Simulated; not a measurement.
Timings for In15AlP16: PBE, HSE06 and more

The system is a supercell of composition In15AlP16 with a charge of −1 per cell. A run at the HSE06 level (32 atoms, 1×1×1 shifted k mesh) took 3.3 min, on 8 threads of an Arm Neoverse V2, building on an earlier run. Every run below took under five minutes.

Cell: 32 atoms, edges of 10.233 Å, angles of 109.5°, 25.78 Å³ per atom. Single points with forces, run with an electronic-structure code. Settings: a 1×1×1 shifted k mesh; spin-polarised; total moment held. Each one ran with 8 threads of an Arm Neoverse V2.

Method  Basis                         Gap (eV)  Largest force (eV/Å)  Net moment (μB)  Wall time  Notes
PBE     PAW (an earlier set), 550 eV  0.03      0.007                 1.00             15 s
r²SCAN  PAW (an earlier set), 500 eV  0.06      0.045                 1.00             23 s
HSE06   PAW (an earlier set), 420 eV  –         0.085                 –                3.3 min    started from an earlier run; also populations, field gradients and analysis of states

No ratio to PBE is drawn for r²SCAN or HSE06, since the runs differ in settings. At one k point in this cell, the results of HSE06 may be off.

The HSE06 run was launched with:
    dft run input.yaml --threads 8 --pin off --max-ram 19783MiB --backend cpu --events-out ev --progress --plain --runs-dir out

Each time is the wall time of a single run on a shared host, where other jobs can slow it. The program was a development build of December 2026, and later builds may differ in speed. With spin, its times can include a search for a lower state. Gaps lie between the cell's highest filled and lowest empty level on the k mesh. The 1×1×1 mesh is coarse, and a denser one would cost more. Results belong to these settings; their convergence is not shown here.
